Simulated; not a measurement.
# Pb2O4: results and run times by method

Pb2O4 has 6 atoms, and is taken here as neutral and with spin multiplicity 1. A run at the CCSD(T)/def2-SVP level (108 basis functions) needed 16 s, on 4 threads of an Arm Neoverse V2, building on an earlier run. Every run below took under a minute.

Neighbour distances: Pb–Pb 3.30 Å, Pb–O 2.36 Å, O–O 1.54 Å. Single points, run with an electronic-structure code. Settings: no search from other starts; core potential; started from an earlier run. Hardware for each run: 4 threads of an Arm Neoverse V2.

| Method | Basis | Energy (hartree) | Correlation energy (hartree) | HOMO–LUMO gap (eV) | Wall time | Notes |
| --- | --- | --- | --- | --- | --- | --- |
| PBE-D4 | def2-TZVP (224 functions) | −686.49365 | – | 2.27 | 3.1 s | also forces |
| revPBE-D4 | def2-TZVP (224 functions) | −686.80288 | – | 2.28 | 2.6 s |  |
| r²SCAN-D4 | def2-TZVP (224 functions) | −686.74620 | – | 2.72 | 6.0 s |  |
| LC-ωPBE | def2-TZVP (224 functions) | −686.53830 | – | 8.93 | 3.7 s |  |
| PBE0-D4 | def2-TZVP (224 functions) | −686.36997 | – | 4.38 | 5.0 s |  |
| CCSD(T) | def2-SVP (108 functions) | −683.69732 | −1.01163 | – | 16 s | 12 frozen orbitals |

No ratio to PBE-D4/def2-TZVP is drawn for the higher levels, since the runs differ in settings.

The CCSD(T)/def2-SVP run was launched with `dft run in.yaml --threads 4 --pin off --events-out ev --progress --plain --max-ram 4787MiB`.

Each time is the wall time of a single run on a host shared with other jobs, which makes it rough. The times of the program are those of a development build of December 2026. Results belong to these settings; their convergence is not shown here.
